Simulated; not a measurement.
# Na8Li at 8 levels of theory: results, times and hardware

Na8Li has 9 atoms, and is taken here with a charge of −1 and with spin multiplicity 1. A run at the CCSD(T)/def2-SVPD level (156 basis functions) needed 2.7 min, on 4 threads of an Arm Neoverse V2, building on an earlier run.

Neighbour distances: Na–Na 3.47 to 4.05 Å, Na–Li 3.11 to 3.59 Å. Single points, computed with an electronic-structure code. Settings: no search from other starts; started from an earlier run. Each one ran with 4 threads of an Arm Neoverse V2.

| Method | Basis | Energy (hartree) | Correlation energy (hartree) | HOMO–LUMO gap (eV) | Wall time | Notes |
| --- | --- | --- | --- | --- | --- | --- |
| PBE | def2-TZVPD (297 functions) | −1305.02534 | – | 0.60 | 11 s | also forces |
| r²SCAN | def2-TZVPD (297 functions) | −1305.69440 | – | 0.69 | 21 s |  |
| HF | def2-TZVPD (297 functions) | −1302.30929 | – | 3.06 | 9.0 s |  |
| BHLYP | def2-TZVPD (297 functions) | −1305.84617 | – | 2.05 | 21 s |  |
| PBE0 | def2-TZVPD (297 functions) | −1305.13300 | – | 1.33 | 18 s |  |
| PBE-QIDH | def2-TZVPD (297 functions) | −1304.83073 | – | – | 22 s | 8 frozen orbitals |
| MP2 | def2-TZVPD (297 functions) | −1303.82458 | −1.51523 | – | 18 s | 8 frozen orbitals |
| CCSD(T) | def2-SVPD (156 functions) | −1302.04588 | −0.21202 | – | 2.7 min | 8 frozen orbitals |

No ratio to PBE/def2-TZVPD is drawn for the higher levels, since the runs differ in settings.

The CCSD(T)/def2-SVPD run was launched with `dft run in.yaml --threads 4 --pin off --events-out ev --progress --plain --max-ram 4787MiB`.

Times are wall-clock times, each measured once on a host shared with other jobs, which makes it rough. The program was a development build of December 2026, and later builds may differ in speed. The results hold for the settings shown, and need not be converged.
